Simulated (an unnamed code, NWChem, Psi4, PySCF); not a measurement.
# Timings for C3H9N: PBE, CCSD(T) and more

C3H9N (SMILES CCCN) has 13 atoms, and is taken here as neutral and with spin multiplicity 1. A run at the CCSD(T)/def2-SVP level (101 basis functions) took 44 s in the unnamed code, on 1 thread of an Arm Neoverse V1.

Neighbour distances: C–N 1.45 Å, C–C 1.52 to 1.53 Å, N–H 1.01 Å, C–H 1.09 to 1.10 Å. Single points, computed with the unnamed code. Settings: def2-SVP (101 functions). Each one ran with 1 thread of an Arm Neoverse V1.

| Method | Energy (hartree) | Correlation energy (hartree) | HOMO–LUMO gap (eV) | Wall time | Notes |
| --- | --- | --- | --- | --- | --- |
| PBE | −174.11034 | – | 5.78 | 8.7 s |  |
| SVWN5 | −172.75843 | – | 5.68 | 6.3 s |  |
| r²SCAN | −174.24166 | – | 6.85 | 14 s |  |
| HF | −173.16195 | – | 15.00 | 4.2 s |  |
| B3LYP | −174.35905 | – | 7.58 | 10 s |  |
| HSE06 | −174.13454 | – | 7.43 | 11 s |  |
| PBE0 | −174.14520 | – | 8.22 | 10 s |  |
| B2PLYP | −174.14693 | – | – | 15 s | 4 frozen orbitals |
| MP2 | −173.77332 | −0.61137 | – | 4.8 s | 4 frozen orbitals |
| RPA@PBE | −174.15304 | −1.01801 | – | 17 s | 4 frozen orbitals |
| CCSD(T) | −173.84670 | −0.68476 | – | 44 s | 4 frozen orbitals |

At the same numerical settings on the same kind of machine, B2PLYP took about 1.8 times as long as PBE, MP2 about 0.55 times and RPA@PBE about 1.9 times. A ratio under one can come from fewer iterations or a quieter host. No ratio to PBE is drawn for CCSD(T), since the runs differ in settings. MP2 gives 89 % of the correlation energy of CCSD(T).

The geometry is the same as above. Single points, computed with Psi4 1.11. Settings: def2-SVP (101 functions).

| Method | Energy (hartree) | Correlation energy (hartree) | HOMO–LUMO gap (eV) | Dipole (D) | Hardware | Notes |
| --- | --- | --- | --- | --- | --- | --- |
| PBE | −174.11034 | – | 5.78 | 1.20 | 1 thread, Intel Xeon Platinum 8259CL (Cascade Lake) |  |
| r²SCAN | −174.24167 | – | 6.84 | 1.27 | 1 thread, Intel Xeon Platinum 8488C (Sapphire Rapids) | also forces |
| HF | −173.16195 | – | 15.00 | 1.42 | 1 thread, Intel Xeon Platinum 8488C (Sapphire Rapids) | also forces |
| B3LYP | −174.35905 | – | 7.58 | 1.25 | 1 thread, Intel Xeon Platinum 8375C (Ice Lake) |  |
| DSD-PBEP86 | −173.96405 | – | – | – | 1 thread, AMD EPYC 7R43 (Zen 3) | 4 frozen orbitals; density fitting for correlation |
| MP2 | −173.77332 | −0.61137 | – | – | 1 thread, Intel Xeon Platinum 8488C (Sapphire Rapids) | 4 frozen orbitals |
| MP3 | −173.82099 | −0.65904 | – | – | 1 thread, AMD EPYC 7R43 (Zen 3) | 4 frozen orbitals |
| CCSD(T) | −173.84670 | −0.68476 | – | – | 1 thread, Intel Xeon Platinum 8488C (Sapphire Rapids) | 4 frozen orbitals |

MP2 gives 89 % of the correlation energy of CCSD(T).

The geometry is the same as above. Single points, computed with NWChem 7.3.0. Settings: def2-SVP (101 functions).

| Method | Energy (hartree) | Correlation energy (hartree) | HOMO–LUMO gap (eV) | Dipole (D) | Hardware | Notes |
| --- | --- | --- | --- | --- | --- | --- |
| BLYP | −174.24334 | – | 5.62 | 1.17 | 1 thread, AMD EPYC 7B13 (Zen 3) | also forces |
| r²SCAN | −174.24166 | – | 6.84 | 1.27 | 1 thread, AMD EPYC 7B13 (Zen 3) | also forces |
| HF | −173.16195 | – | – | – | 1 thread, Intel Xeon 6975P-C (Granite Rapids) | also forces |
| PBE0 | −174.14520 | – | 8.22 | 1.29 | 1 thread, AMD EPYC 7B13 (Zen 3) | also forces |
| B2PLYP | −174.14693 | – | – | – | 1 thread, Intel Xeon Platinum 8375C (Ice Lake) | 4 frozen orbitals |
| MP2 | −173.77332 | −0.61137 | – | – | 1 thread, AMD EPYC 9R45 (Zen 5) | 4 frozen orbitals; also forces |
| CCSD(T) | −173.84670 | −0.68476 | – | – | 1 thread, Intel Xeon Platinum 8375C (Ice Lake) | 4 frozen orbitals |

MP2 gives 89 % of the correlation energy of CCSD(T).

The geometry is the same as above. Single points, computed with PySCF 2.14.0. Settings: def2-SVP (101 functions).

| Method | Energy (hartree) | Correlation energy (hartree) | HOMO–LUMO gap (eV) | Dipole (D) | Hardware | Notes |
| --- | --- | --- | --- | --- | --- | --- |
| PBE | −174.11034 | – | 5.78 | 1.20 | 1 thread, Intel Xeon at 2.7 GHz |  |
| r²SCAN | −174.24166 | – | 6.84 | 1.27 | 1 thread, Intel Xeon at 2.7 GHz |  |
| HF | −173.16195 | – | 15.00 | 1.42 | 1 thread, Intel Xeon at 2.5 GHz (Skylake/Cascade Lake) | also forces |
| B3LYP | −174.35905 | – | 7.58 | 1.25 | 1 thread, Intel Xeon at 2.7 GHz |  |
| CCSD(T) | −173.84670 | −0.68476 | – | – | 1 thread, Intel Xeon at 2.7 GHz | 4 frozen orbitals |

The CCSD(T) (unnamed code) run was launched with `dft run in.yaml --threads 1 --pin off --max-ram 3480MiB --events-out events.jsonl --progress --plain --runs-dir runs`.

Times are wall-clock times, each measured once on a shared host, where other jobs can slow it. The unnamed code was a development build of December 2026, and later builds may differ in speed. Unless noted, its times include a search for a lower state from other starts. The results hold for the settings shown, and need not be converged.
